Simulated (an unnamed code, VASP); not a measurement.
# The cost of calculations on TaSbTe4

The system is a crystal of composition TaSbTe4. A relaxation of cell and atoms at the r²SCAN+rVV10 level (6 atoms, 6×6×6 k mesh) finished in 64 min in VASP, with 1 MPI rank on an AMD EPYC (Zen 3).

Starting cell: 6 atoms, space group F-43m, edges of 6.080 Å, angles of 60°, 26.49 Å³ per atom. Relaxation of cell and atoms, computed with VASP 6.6.1. Settings: plane waves to 550 eV with PAW (Sb, Ta_pv, Te); a 6×6×6 k mesh; no spin polarisation. r²SCAN+rVV10 took 64 min with 1 MPI rank on an AMD EPYC (Zen 3). Result: relaxed volume 27.11 Å³/atom, no gap.

The time of r²SCAN+rVV10 includes a first relaxation with PBE, which took 8.1 min.

Starting cell: 6 atoms, space group P1, edges of 6.118, 6.176 and 6.106 Å, angles of 59.1°, 60° and 59.5°, 26.90 Å³ per atom. Relaxation of cell and atoms, computed with the unnamed code. Settings: plane waves to 420 eV with PAW; a 4×4×4 k mesh; no spin polarisation; PBEsol. Result: relaxed volume 26.10 Å³/atom, no gap.

Each step of the r²SCAN+rVV10 run was launched with `mpirun -np 1 vasp_std > vasp.out`.

Each time is the wall time of a single run on a shared host, where other jobs can slow it. The unnamed code was a development build of December 2026. The results hold for the settings shown, and need not be converged.
